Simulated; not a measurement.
# CdSe4 at 2 levels of theory: results, times and hardware

The system is a crystal of composition CdSe4. A run at the r²SCAN level (5 atoms, 12×12×12 k mesh) needed 37 s, on 1 thread of an AMD EPYC 9R45 (Zen 5). Every run below took under five minutes.

Cell: 5 atoms, space group R-3m, edges of 8.639 Å, angles of 26.8°, 23.20 Å³ per atom. Single points with forces and stress, run with an electronic-structure code. Settings: a 12×12×12 k mesh; no spin polarisation. Each run used 1 thread of an AMD EPYC 9R45 (Zen 5).
- PBE (plane waves to 420 eV with PAW; also bands on a path, DOS, Bader charges, populations and fields on a grid): 76 s; no gap, pressure 0.0 GPa, largest force 0.004 eV/Å
- r²SCAN (plane waves to 500 eV with PAW): 37 s; no gap, pressure −1.4 GPa, largest force 0.127 eV/Å

No cost ratio is given, since the runs differ in settings.

The r²SCAN run was launched with `dft run input.yaml --threads 1 --pin off --max-ram 2560MiB --backend cpu --events-out ev --progress --plain --runs-dir out`.

Times are wall-clock times, each measured once on a host shared with other jobs, which makes it rough. The program was a development build of December 2026, and later builds may differ in speed. Results belong to these settings; their convergence is not shown here.
